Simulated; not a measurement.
# How long does CCSD(T) take for C6H13N?

C6H13N has 20 atoms, and is taken here with a charge of +1 and with spin multiplicity 2. A run at the CCSD(T)/def2-TZVPP level (399 basis functions) finished in 6.8 min, on one NVIDIA H100 GPU and 2 threads of an AMD EPYC 7R13 (Zen 3). Every run below took under ten minutes.

Neighbour distances: C–N 1.46 Å, C–C 1.52 to 1.53 Å, N–H 1.01 Å, C–H 1.09 to 1.10 Å. Single points, computed with an electronic-structure code. Settings: unrestricted. Each run used one NVIDIA H100 GPU and 2 threads of an AMD EPYC 7R13 (Zen 3).

| Method | Basis | Energy (hartree) | Correlation energy (hartree) | Wall time | Notes |
| --- | --- | --- | --- | --- | --- |
| PBE-D4 | def2-TZVPP (399 functions) | −290.63274 | – | 23 s |  |
| r²SCAN-D4 | def2-TZVPP (399 functions) | −290.84096 | – | 25 s |  |
| B3LYP-D4 | def2-TZVPP (399 functions) | −291.04086 | – | 19 s |  |
| PBE0-D4 | def2-TZVPP (399 functions) | −290.67066 | – | 16 s |  |
| ωB97M-V | def2-TZVPP (399 functions) | −290.85075 | – | 31 s |  |
| B2PLYP | def2-TZVPP (399 functions) | −290.72980 | – | 28 s | 7 frozen orbitals |
| MP2 | def2-QZVPP (789 functions) | −290.33655 | −1.27508 | 29 s | 7 frozen orbitals |
| CCSD(T) | def2-TZVPP (399 functions) | −290.37391 | −1.32552 | 6.8 min | 7 frozen orbitals |

No ratio to PBE-D4/def2-TZVPP is drawn for the higher levels, because of different settings or searches for a lower state. A busy host probably lengthened the runs of B3LYP-D4/def2-TZVPP and B2PLYP/def2-TZVPP.

The CCSD(T)/def2-TZVPP run was launched with `dft run in.yaml --threads 2 --pin off --events-out ev --progress --plain --max-ram 32768MiB --backend cuda --devices 0, --max-vram 18GiB`.

Times are wall-clock times, each measured once on a host shared with other jobs, which makes it rough. Other jobs may have used the GPU too. The times of the program are those of a development build of December 2026. Unless noted, its times include a search for a lower state from other starts. Results belong to these settings; their convergence is not shown here.
